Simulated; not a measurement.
# The cost of calculations on CoH6O3F3

CoH6O3F3 has 13 atoms, and is taken here with a charge of −1 and with spin multiplicity 4, which need not be its ground state. A run at the RPA@PBE/def2-TZVPD level (342 basis functions) took 27 s, on 4 threads of an Intel Xeon Platinum 8488C (Sapphire Rapids), building on an earlier run. Every run below took under five minutes.

Neighbour distances: Co–F 1.90 to 1.91 Å, Co–O 2.26 to 2.35 Å, O–H 0.97 to 0.98 Å. No bond of normal length joins CoH4O2F3 and H2O, which come within 1.91 Å. Single points, run with an electronic-structure code. Settings: unrestricted; no search from other starts. Each run used 4 threads of an Intel Xeon Platinum 8488C (Sapphire Rapids).

| Method | Basis | Energy (hartree) | Correlation energy (hartree) | Wall time | Notes |
| --- | --- | --- | --- | --- | --- |
| PBE-D4 | def2-TZVPD (342 functions) | −1911.33448 | – | 13 s | started from an earlier run; also forces |
| revPBE-D4 | def2-TZVPD (342 functions) | −1911.82586 | – | 10 s | started from an earlier run |
| r²SCAN-D4 | def2-TZVPD (342 functions) | −1911.85162 | – | 36 s | started from an earlier run |
| HF | def2-TZVPD (342 functions) | −1908.27717 | – | 41 s | started from an earlier run |
| LC-ωPBE | def2-TZVPD (342 functions) | −1911.61716 | – | 31 s | started from an earlier run |
| PBE0-D4 | def2-TZVPD (342 functions) | −1911.33510 | – | 51 s | started from an earlier run |
| ωB97M-V | def2-TZVPD (342 functions) | −1911.86521 | – | 2.4 min | started from an earlier run |
| PBE-QIDH | aug-cc-pVDZ (251 functions) | −1910.89101 | – | 1.7 min | 11 frozen orbitals; also forces |
| MP2 | def2-TZVPD (342 functions) | −1910.34053 | −2.06334 | 39 s | 11 frozen orbitals; started from an earlier run |
| RPA@PBE | def2-TZVPD (342 functions) | −1911.19977 | −3.11456 | 27 s | 11 frozen orbitals; started from an earlier run |

No ratio to PBE-D4/def2-TZVPD is drawn for the higher levels, since the runs differ in settings.

The RPA@PBE/def2-TZVPD run was launched with `dft run in.yaml --threads 4 --pin off --events-out ev --progress --plain --max-ram 8704MiB`.

Each time is the wall time of a single run on a shared host, where other jobs can slow it. The times of the program are those of a development build of December 2026. Results belong to these settings; their convergence is not shown here.
